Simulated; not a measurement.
# Timings for CuSiNH2OF2: MP2 and CCSD(T)

CuSiNH2OF2 has 8 atoms, and is taken here as neutral and with spin multiplicity 1. A run at the CCSD(T)/def2-SVP level (115 basis functions) finished in 21 s, on 2 threads of an Intel Xeon 6975P-C (Granite Rapids). Every run below took under a minute.

Neighbour distances include: Cu–Si 2.92 Å, Cu–N 1.83 Å, Si–F 1.62 to 1.63 Å, Si–O 1.66 Å. Single points, computed with an electronic-structure code. Each run used 2 threads of an Intel Xeon 6975P-C (Granite Rapids).
- MP2 (def2-TZVPP, 258 functions; 14 frozen orbitals): 7.8 s; energy −2259.53831 hartree, correlation energy −1.91919 hartree
- CCSD(T) (def2-SVP, 115 functions; 14 frozen orbitals): 21 s; energy −2258.04457 hartree, correlation energy −1.19840 hartree

No ratio is drawn from the two times, since the runs differ in settings.

The CCSD(T)/def2-SVP run was launched with `dft run input.yaml --threads 2 --pin off --max-ram 4350MiB --events-out events.jsonl --progress --plain --runs-dir runs`.

Each time is the wall time of a single run on a host shared with other jobs, which makes it rough. The times of the program are those of a development build of December 2026. Unless noted, its times include a search for a lower state from other starts. The results hold for the settings shown, and need not be converged.
